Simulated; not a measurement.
# How long does CCSD(T) take for C3H2F?

C3H2F has 6 atoms, and is taken here as neutral and with spin multiplicity 2. A run at the CCSD(T)/def2-TZVPP level (152 basis functions) needed 94 s, on 2 threads of an Arm Neoverse V1. Every run below took under five minutes.

Neighbour distances: C–F 1.26 Å, C–C 1.20 Å, C–H 1.06 to 1.07 Å. No bond of normal length joins C2H2 and CF, which come within 2.59 Å. Single points, computed with an electronic-structure code. Settings: def2-TZVPP (152 functions); unrestricted. Hardware for each run: 2 threads of an Arm Neoverse V1.
- PBE-D4: 7.5 s; energy −214.95228 hartree
- r²SCAN-D4: 17 s; energy −215.08416 hartree
- B3LYP-D4: 7.0 s; energy −215.21245 hartree
- PBE0-D4: 7.5 s; energy −214.95660 hartree
- ωB97M-V: 28 s; energy −215.13369 hartree
- CCSD(T) (4 frozen orbitals): 94 s; energy −214.79998 hartree, correlation energy −0.71490 hartree

No ratio to PBE-D4 is drawn for the higher levels, because of different settings or searches for a lower state.

The CCSD(T) run was launched with `dft run in.yaml --threads 2 --pin off --events-out ev --progress --plain --max-ram 4352MiB`.

Each time is the wall time of a single run on a shared host, where other jobs can slow it. The times of the program are those of a development build of December 2026. Unless noted, its times include a search for a lower state from other starts. Results belong to these settings; their convergence is not shown here.
